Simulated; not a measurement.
CH4FInS: results and run times by method

CH4FInS has 8 atoms, and is taken here as neutral and with spin multiplicity 1. A run at the r²SCAN-D4/def2-SVP level (92 basis functions) finished in 5.4 s, on 1 thread of an AMD EPYC (Zen 3). Every run below took under ten seconds.

Neighbour distances: In–F 2.09 Å, C–S 1.82 Å, S–H 1.33 Å, C–H 1.09 Å. No bond of normal length joins CH4S and InF, which come within 2.48 Å. Single points, computed with an electronic-structure code. Each run used 1 thread of an AMD EPYC (Zen 3).

Method     Basis                    Energy (hartree)  Wall time  Notes
r²SCAN-D4  def2-SVP (92 functions)  −728.47923        5.4 s      no search from other starts; core potential
HF         STO-3G (50 functions)    −6213.76984       2.1 s

No cost ratio is given, since the runs differ in settings.

The r²SCAN-D4/def2-SVP run was launched with:
    dft run input.yaml --threads 1 --pin off --max-ram 2610MiB --events-out events.jsonl --progress --plain --runs-dir runs

Times are wall-clock times, each measured once on a host shared with other jobs, which makes it rough. The program was a development build of December 2026, and later builds may differ in speed. Unless noted, its times include a search for a lower state from other starts. Results belong to these settings; their convergence is not shown here.
